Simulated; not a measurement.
C2HOZn: results and run times by method

C2HOZn has 5 atoms, and is taken here with a charge of +1 and with spin multiplicity 1. A run at the r²SCAN-D4/def2-SVP level (78 basis functions) finished in 5.1 s, on 1 thread of an AMD EPYC (Zen 3). Every run below took under ten seconds.

Neighbour distances: Zn–O 1.99 Å, C–O 1.20 Å, C–C 1.24 Å, C–H 1.06 Å. Single points, computed with an electronic-structure code. Hardware for each run: 1 thread of an AMD EPYC (Zen 3).

Method     Basis                    Energy (hartree)  Wall time  Notes
r²SCAN-D4  def2-SVP (78 functions)  −1930.54586       5.1 s      no search from other starts
HF         STO-3G (34 functions)    −1906.18928       3.9 s

No ratio is drawn from the two times, since the runs differ in settings. A busy host probably lengthened the run of HF/STO-3G.

The r²SCAN-D4/def2-SVP run was launched with:
    dft run input.yaml --threads 1 --pin off --max-ram 2610MiB --events-out events.jsonl --progress --plain --runs-dir runs

Each time is the wall time of a single run on a host shared with other jobs, which makes it rough. The program was a development build of December 2026, and later builds may differ in speed. Unless noted, its times include a search for a lower state from other starts. The results hold for the settings shown, and need not be converged.
